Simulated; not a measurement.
# What PBEsol and HSE06 cost for GaSi215

The system is a supercell of composition GaSi215 with a charge of −1 per cell. A run at the HSE06 level (216 atoms, 1×1×1 shifted k mesh) finished in 3.8 min, on one NVIDIA GB200 GPU and 8 threads of an Arm Neoverse V2. Every run below took under five minutes.

Cell: 216 atoms, edges of 16.298 Å, angles of 90°, 20.04 Å³ per atom. Single point with forces, populations and analysis of states, computed with an electronic-structure code. Settings: plane waves to 420 eV with PAW; a 1×1×1 shifted k mesh; no spin polarisation; symmetry off. HSE06 took 3.8 min on one NVIDIA GB200 GPU and 8 threads of an Arm Neoverse V2. Result: gap 1.44 eV, largest force 0.119 eV/Å.

Starting cell: 216 atoms, edges of 16.298 Å, angles of 90°, 20.04 Å³ per atom. Its atoms' positions may differ from those above. Relaxation of the atoms, run with an electronic-structure code. Further output: populations. Settings: plane waves to 420 eV with PAW; a 1×1×1 shifted k mesh; no spin polarisation; symmetry off. PBEsol took 10 s on one NVIDIA GB200 GPU and 8 threads of an Arm Neoverse V2. Result: gap 0.76 eV.

The HSE06 run was launched with `dft run in.yaml --threads 8 --pin off --max-ram 118750MiB --runs-dir r --events-out ev --progress --plain --backend cuda --devices 0, --max-vram 170GiB`.

Each time is the wall time of a single run on a shared host, where other jobs can slow it. Other jobs may have used the GPU too. The times of the program are those of a development build of December 2026. Gaps lie between the cell's highest filled and lowest empty level on the k mesh. Results belong to these settings; their convergence is not shown here.
